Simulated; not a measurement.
How long does CCSD(T) take for Li2O?

Li2O has 3 atoms, and is taken here as neutral and with spin multiplicity 1. A run at the CCSD(T)/def2-TZVPP level (69 basis functions) finished in 0.30 s, on 4 threads of an Arm Neoverse V2, building on an earlier run. Every run below took under ten seconds.

Neighbour distances: Li–O 1.62 Å. Single points, computed with an electronic-structure code. Settings: no search from other starts. Each run used 4 threads of an Arm Neoverse V2.

Method        Basis                      Energy (hartree)  Correlation energy (hartree)  HOMO–LUMO gap (eV)  Wall time  Notes
PBE-D4        def2-TZVP (59 functions)   −90.21120         –                             2.10                0.20 s     started from an earlier run
r²SCAN-D4     def2-TZVP (59 functions)   −90.28257         –                             2.68                0.50 s     started from an earlier run
HF            6-31G (27 functions)       −89.76235         –                             8.25                0.10 s
B3LYP-D4      def2-TZVP (59 functions)   −90.35310         –                             3.40                0.25 s     started from an earlier run
CAM-B3LYP-D4  def2-TZVP (59 functions)   −90.28977         –                             5.70                0.25 s     started from an earlier run
r²SCANh-D4    def2-TZVP (59 functions)   −90.27503         –                             3.28                0.50 s     started from an earlier run
B2PLYP        def2-TZVP (59 functions)   −90.27866         –                             –                   0.30 s     1 frozen orbital; started from an earlier run
MP2           def2-TZVP (59 functions)   −90.15378         −0.34492                      –                   0.10 s     1 frozen orbital; started from an earlier run
RPA@PBE       def2-TZVP (59 functions)   −90.32845         −0.53887                      –                   0.35 s     1 frozen orbital; started from an earlier run
CCSD(T)       def2-TZVPP (69 functions)  −90.16940         −0.35946                      –                   0.30 s     1 frozen orbital; started from an earlier run

No ratio to PBE-D4/def2-TZVP is drawn for the higher levels, because of different settings or a start from an earlier run.

The CCSD(T)/def2-TZVPP run was launched with:
    dft run in.yaml --threads 4 --pin off --events-out ev --progress --plain --max-ram 3916MiB

Each time is the wall time of a single run on a shared host, where other jobs can slow it. The program was a development build of December 2026, and later builds may differ in speed. Results belong to these settings; their convergence is not shown here.
